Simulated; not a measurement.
# How long does CCSD(T) take for CH8InOSi?

CH8InOSi (SMILES [CH3][InH][OH+][SiH3]) has 12 atoms, and is taken here with a charge of +1 and with spin multiplicity 1. A run at the CCSD(T)/def2-SVP level (112 basis functions) finished in 14 s, on 2 threads of an Arm Neoverse V1. Every run below took under a minute.

Neighbour distances include: In–O 2.27 Å, In–C 2.11 Å, Si–O 1.75 Å, In–H 1.69 Å. Single points, computed with an electronic-structure code. Settings: core potential. Hardware for each run: 2 threads of an Arm Neoverse V1.

| Method | Basis | Energy (hartree) | Correlation energy (hartree) | HOMO–LUMO gap (eV) | Wall time | Notes |
| --- | --- | --- | --- | --- | --- | --- |
| PBE0 | def2-TZVPD (248 functions) | −597.36101 | – | 7.18 | 12 s | also forces |
| MP2 | def2-TZVPP (266 functions) | −596.24831 | −0.83160 | – | 7.5 s | 11 frozen orbitals |
| CCSD(T) | def2-SVP (112 functions) | −595.75498 | −0.59055 | – | 14 s | 11 frozen orbitals |

No ratio to PBE0/def2-TZVPD is drawn for MP2/def2-TZVPP or CCSD(T)/def2-SVP, since the runs differ in settings.

Another geometry was used too. Neighbour distances include: In–O 2.38 Å, In–C 2.23 Å, Si–O 1.71 Å, In–H 1.75 Å. Single point, run with an electronic-structure code. Settings: def2-SVP (112 functions); no search from other starts; core potential. r²SCAN-D4 took 2.4 s on 2 threads of an Arm Neoverse V1. Result: energy −597.33878 hartree.

The CCSD(T)/def2-SVP run was launched with `dft run input.yaml --threads 2 --pin off --max-ram 4350MiB --events-out events.jsonl --progress --plain --runs-dir runs`.

Times are wall-clock times, each measured once on a host shared with other jobs, which makes it rough. The times of the program are those of a development build of December 2026. Unless noted, its times include a search for a lower state from other starts. Results belong to these settings; their convergence is not shown here.
